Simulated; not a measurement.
# What PBE and RPA@PBE cost for Mg3O2

Mg3O2 has 5 atoms, and is taken here as neutral and with spin multiplicity 5, which need not be its ground state. A run at the RPA@PBE/def2-TZVP level (158 basis functions) finished in 3.6 s, on 4 threads of an Arm Neoverse V2, building on an earlier run. Every run below took under a minute.

Neighbour distances: Mg–Mg 3.06 to 3.51 Å, Mg–O 1.90 to 2.02 Å. Single points, computed with an electronic-structure code. Settings: def2-TZVP (158 functions); unrestricted; no search from other starts; started from an earlier run. Hardware for each run: 4 threads of an Arm Neoverse V2.

| Method | Energy (hartree) | Correlation energy (hartree) | Wall time | Notes |
| --- | --- | --- | --- | --- |
| PBE-D4 | −750.24997 | – | 1.9 s |  |
| revPBE-D4 | −750.59852 | – | 1.9 s |  |
| r²SCAN-D4 | −750.63244 | – | 5.5 s |  |
| HF | −748.70543 | – | 2.8 s |  |
| BHLYP-D4 | −750.71119 | – | 6.0 s |  |
| PBE0-D4 | −750.29606 | – | 5.5 s |  |
| ωB97M-V | −750.68443 | – | 21 s |  |
| B2PLYP | −750.48138 | – | 4.3 s | 5 frozen orbitals |
| MP2 | −749.68561 | −0.98016 | 1.9 s | 5 frozen orbitals |
| RPA@PBE | −750.18445 | −1.56077 | 3.6 s | 5 frozen orbitals |

No ratio to PBE-D4 is drawn for the higher levels, because of a start from an earlier run.

The RPA@PBE run was launched with `dft run in.yaml --threads 4 --pin off --events-out ev --progress --plain --max-ram 3916MiB`.

Each time is the wall time of a single run on a host shared with other jobs, which makes it rough. The times of the program are those of a development build of December 2026. The results hold for the settings shown, and need not be converged.
